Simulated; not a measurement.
# Timings for CrP3H9Br3: PBE, MP2 and more

CrP3H9Br3 has 16 atoms, and is taken here as neutral and with spin multiplicity 4, which need not be its ground state. A run at the MP2/def2-TZVP level (354 basis functions) needed 72 s, on 4 threads of an Intel Xeon Platinum 8259CL (Cascade Lake), building on an earlier run.

Neighbour distances: Cr–Br 2.44 Å, Cr–P 2.43 Å, P–H 1.41 to 1.42 Å. Single points, computed with an electronic-structure code. Settings: unrestricted. Each run used 4 threads of an Intel Xeon Platinum 8259CL (Cascade Lake).

| Method | Basis | Energy (hartree) | Correlation energy (hartree) | Dipole (D) | Wall time | Notes |
| --- | --- | --- | --- | --- | --- | --- |
| PBE-D4 | def2-TZVP (354 functions) | −9794.78017 | – | – | 18 s | no search from other starts; started from an earlier run |
| r²SCAN-D4 | def2-TZVP (354 functions) | −9796.49966 | – | 8.33 | 46 s | no search from other starts; started from an earlier run; also forces |
| HF | STO-3G (108 functions) | −9682.60241 | – | – | 6.5 s | no search from other starts; started from an earlier run |
| B3LYP-D4 | def2-TZVP (354 functions) | −9796.83358 | – | – | 45 s | no search from other starts; started from an earlier run |
| HSE06-D4 | def2-TZVP (354 functions) | −9795.12847 | – | – | 49 s | no search from other starts; started from an earlier run |
| PBE0-D4 | def2-TZVP (354 functions) | −9795.14577 | – | 8.55 | 53 s | no search from other starts; started from an earlier run; also forces |
| B2PLYP | cc-pVDZ (223 functions) | −9794.58896 | – | – | 1.8 min | 47 frozen orbitals; also forces |
| MP2 | def2-TZVP (354 functions) | −9789.92978 | −1.74052 | – | 72 s | 47 frozen orbitals; no search from other starts; started from an earlier run |

No ratio to PBE-D4/def2-TZVP is drawn for the higher levels, because of different settings or a start from an earlier run.

The MP2/def2-TZVP run was launched with `dft run in.yaml --threads 4 --pin off --events-out ev --progress --plain --max-ram 9574MiB`.

Each time is the wall time of a single run on a shared host, where other jobs can slow it. The times of the program are those of a development build of December 2026. Unless noted, its times include a search for a lower state from other starts. Results belong to these settings; their convergence is not shown here.
